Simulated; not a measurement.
# What r²SCAN and CCSD(T) cost for C4H6BNO

C4H6BNO (SMILES BC1OCC1C#N) has 13 atoms, and is taken here as neutral and with spin multiplicity 1. A run at the CCSD(T)/def2-SVP level (128 basis functions) needed 26 s, on 2 threads of an Intel Xeon Platinum 8259CL (Cascade Lake). Every run below took under a minute.

Neighbour distances include: C–O 1.43 to 1.45 Å, C–N 1.16 Å, C–C 1.45 to 1.57 Å, B–C 1.55 Å. Single points, computed with an electronic-structure code. Each run used 2 threads of an Intel Xeon Platinum 8259CL (Cascade Lake).
- MP2 (def2-TZVPP, 301 functions; 7 frozen orbitals): 14 s; energy −310.15644 hartree, correlation energy −1.15814 hartree
- CCSD(T) (def2-SVP, 128 functions; 7 frozen orbitals): 26 s; energy −309.67205 hartree, correlation energy −1.02910 hartree

No cost ratio is given, since the runs differ in settings.

Another geometry was used too. Neighbour distances include: C–O 1.42 to 1.45 Å, C–N 1.14 Å, C–C 1.43 to 1.56 Å, B–C 1.57 Å. Single point, computed with an electronic-structure code. Settings: def2-SVP (128 functions); no search from other starts. r²SCAN-D4 took 2.8 s on 2 threads of an Intel Xeon Platinum 8259CL (Cascade Lake). Result: energy −310.34589 hartree, HOMO–LUMO gap 3.55 eV.

The CCSD(T)/def2-SVP run was launched with `dft run input.yaml --threads 2 --pin off --max-ram 5220MiB --events-out events.jsonl --progress --plain --runs-dir runs`.

Each time is the wall time of a single run on a shared host, where other jobs can slow it. The program was a development build of December 2026, and later builds may differ in speed. Unless noted, its times include a search for a lower state from other starts. The results hold for the settings shown, and need not be converged.
